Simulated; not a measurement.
# Ta4Al: results and run times by method

The system is a crystal of composition Ta4Al. A run at the r²SCAN level (5 atoms, 12×12×12 k mesh) finished in 41 s, on 1 thread of an Intel Xeon at 2.7 GHz. Every run below took under five minutes.

Cell: 5 atoms, space group I4/mmm, edges of 8.015 Å, angles of 155.5°, 155.5° and 34.9°, 17.71 Å³ per atom. Single points with forces and stress, computed with an electronic-structure code. Settings: a 12×12×12 k mesh; no spin polarisation. Each run used 1 thread of an Intel Xeon at 2.7 GHz.
- PBE (plane waves to 420 eV with PAW; also bands on a path, DOS, Bader charges, populations and fields on a grid): 2.1 min; no gap, pressure 0.0 GPa, largest force 0.002 eV/Å
- r²SCAN (plane waves to 500 eV with PAW): 41 s; no gap, pressure −2.5 GPa, largest force 0.104 eV/Å

No ratio is drawn from the two times, since the runs differ in settings.

The r²SCAN run was launched with `dft run input.yaml --threads 1 --pin off --max-ram 2560MiB --backend cpu --events-out ev --progress --plain --runs-dir out`.

Times are wall-clock times, each measured once on a shared host, where other jobs can slow it. The program was a development build of December 2026, and later builds may differ in speed. Results belong to these settings; their convergence is not shown here.
